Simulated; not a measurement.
# The cost of calculations on NaPb2

NaPb2 has 3 atoms, and is taken here as neutral and with spin multiplicity 2. A run at the CCSD(T)/def2-TZVPPD level (147 basis functions) needed 63 s, on 4 threads of an Arm Neoverse V2, building on an earlier run. Every run below took under five minutes.

Neighbour distances: Pb–Pb 2.82 Å, Na–Pb 3.11 Å. Single points, computed with an electronic-structure code. Settings: unrestricted; no search from other starts; core potential; started from an earlier run. Hardware for each run: 4 threads of an Arm Neoverse V2.

| Method | Basis | Energy (hartree) | Correlation energy (hartree) | Wall time | Notes |
| --- | --- | --- | --- | --- | --- |
| PBE-D4 | def2-TZVPD (147 functions) | −548.03824 | – | 6.0 s |  |
| r²SCAN-D4 | def2-TZVPD (147 functions) | −548.23247 | – | 16 s |  |
| PBE0-D4 | def2-TZVPD (147 functions) | −547.98522 | – | 9.0 s |  |
| CCSD(T) | def2-TZVPPD (147 functions) | −546.49115 | −0.91484 | 63 s | 9 frozen orbitals |

No ratio to PBE-D4/def2-TZVPD is drawn for r²SCAN-D4/def2-TZVPD, PBE0-D4/def2-TZVPD or CCSD(T)/def2-TZVPPD, because of different settings or a start from an earlier run. ⟨S²⟩ of the unrestricted determinant reaches 2.13, against 0.75 for a pure spin state. The T1 diagnostic reaches 0.052, so coupled cluster is less dependable here than usual.

The CCSD(T)/def2-TZVPPD run was launched with `dft run in.yaml --threads 4 --pin off --events-out ev --progress --plain --max-ram 3916MiB`.

Times are wall-clock times, each measured once on a shared host, where other jobs can slow it. The program was a development build of December 2026, and later builds may differ in speed. The results hold for the settings shown, and need not be converged.
